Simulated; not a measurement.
# CH3PSi2: results and run times by method

CH3PSi2 (SMILES C1[Si]#P=[SiH]1) has 7 atoms, and is taken here as neutral and with spin multiplicity 1. A run at the r²SCAN-D4/def2-SVP level (83 basis functions) took 1.6 s, on 2 threads of an Intel Xeon Platinum 8259CL (Cascade Lake).

Neighbour distances: Si–P 2.12 to 2.31 Å, Si–C 1.90 to 2.00 Å, Si–H 1.46 Å, C–H 1.09 Å. Single points, computed with an electronic-structure code. Each one ran with 2 threads of an Intel Xeon Platinum 8259CL (Cascade Lake).

| Method | Basis | Energy (hartree) | HOMO–LUMO gap (eV) | Wall time | Notes |
| --- | --- | --- | --- | --- | --- |
| r²SCAN-D4 | def2-SVP (83 functions) | −959.77103 | 1.77 | 1.6 s | no search from other starts |
| HF | STO-3G (35 functions) | −947.15109 | – | 0.24 s |  |

No cost ratio is given, since the runs differ in settings.

The r²SCAN-D4/def2-SVP run was launched with `dft run input.yaml --threads 2 --pin off --max-ram 4350MiB --events-out events.jsonl --progress --plain --runs-dir runs`.

Each time is the wall time of a single run on a shared host, where other jobs can slow it. The times of the program are those of a development build of December 2026. Unless noted, its times include a search for a lower state from other starts. Results belong to these settings; their convergence is not shown here.
